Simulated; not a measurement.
# Au3Ag4: results and run times by method

Au3Ag4 has 7 atoms, and is taken here with a charge of −1 and with spin multiplicity 1. A run at the RPA@PBE/def2-TZVPD level (289 basis functions) took 28 s, on 4 threads of an Arm Neoverse V2, building on an earlier run. Every run below took under a minute.

Neighbour distances: Au–Ag 2.68 to 2.78 Å, Ag–Ag 2.68 to 2.84 Å. Single points, computed with an electronic-structure code. Settings: def2-TZVPD (289 functions); no search from other starts; core potential; started from an earlier run. Each one ran with 4 threads of an Arm Neoverse V2.

| Method | Energy (hartree) | Correlation energy (hartree) | HOMO–LUMO gap (eV) | Wall time | Notes |
| --- | --- | --- | --- | --- | --- |
| PBE-D4 | −995.72088 | – | 1.87 | 7.5 s | also forces |
| r²SCAN-D4 | −995.90161 | – | 2.06 | 16 s |  |
| PBE0-D4 | −995.47163 | – | 3.03 | 16 s |  |
| r²SCAN0-D4 | −995.53135 | – | 3.19 | 22 s |  |
| ωB97M-V | −994.93981 | – | 5.82 | 45 s |  |
| MP2 | −992.43431 | −3.41303 | – | 17 s | no frozen orbitals |
| RPA@PBE | −993.15077 | −4.29953 | – | 28 s | no frozen orbitals |

No ratio to PBE-D4 is drawn for the higher levels, since the runs differ in settings.

The RPA@PBE run was launched with `dft run in.yaml --threads 4 --pin off --events-out ev --progress --plain --max-ram 4787MiB`.

Each time is the wall time of a single run on a host shared with other jobs, which makes it rough. The times of the program are those of a development build of December 2026. Results belong to these settings; their convergence is not shown here.
